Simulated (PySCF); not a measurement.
# C3H7F3OSi: results and run times by method

C3H7F3OSi (SMILES C[SiH2]OCC(F)(F)F) has 15 atoms, and is taken here as neutral and with spin multiplicity 1. An NMR calculation at the PBE0/pcSseg-1 level (178 basis functions) needed 56 s in PySCF, on 1 thread of an Intel Xeon at 2.5 GHz. Every run below took under five minutes.

Neighbour distances include: Si–O 1.68 Å, Si–C 1.86 Å, C–F 1.33 to 1.34 Å, C–O 1.39 Å. NMR calculations, computed with PySCF 2.14.0 (with in-house routines). Settings: pcSseg-1 (178 functions); density fitting. Each run used 1 thread of an Intel Xeon at 2.5 GHz.
- KT3: 74 s; mean C shielding 119.4 ppm, mean H shielding 28.68 ppm, HOMO–LUMO gap 6.76 eV
- PBE0 (continuum solvent, chloroform): 56 s; mean C shielding 120.8 ppm, mean H shielding 28.51 ppm, HOMO–LUMO gap 9.14 eV

No cost ratio is given, since the runs differ in settings.

Each time is the wall time of a single run on a host shared with other jobs, which makes it rough. Results belong to these settings; their convergence is not shown here.
